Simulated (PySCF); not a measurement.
# C6H13F at 2 levels of theory: results, times and hardware

C6H13F (SMILES CCCC(F)CC) has 20 atoms, and is taken here as neutral and with spin multiplicity 1. An NMR calculation at the PBE0/pcSseg-1 level (184 basis functions) finished in 69 s in PySCF, on 1 thread of an Intel Xeon at 2.5 GHz.

Neighbour distances: C–F 1.39 Å, C–C 1.52 to 1.53 Å, C–H 1.09 to 1.10 Å. NMR calculations, run with PySCF 2.14.0 (with in-house routines). Settings: density fitting.

| Method | Basis | Mean C shielding (ppm) | Mean H shielding (ppm) | HOMO–LUMO gap (eV) | Wall time | Hardware | Notes |
| --- | --- | --- | --- | --- | --- | --- | --- |
| B3LYP | 6-31G* (124 functions) | 155.0 | 30.87 | 10.64 | 22 s | 1 thread, Arm Neoverse N1 | also field gradients |
| PBE0 | pcSseg-1 (184 functions) | 148.2 | 30.19 | 10.21 | 69 s | 1 thread, Intel Xeon at 2.5 GHz |  |

No ratio is drawn from the two times, since the runs differ in hardware and settings.

Each time is the wall time of a single run on a host shared with other jobs, which makes it rough. The results hold for the settings shown, and need not be converged.
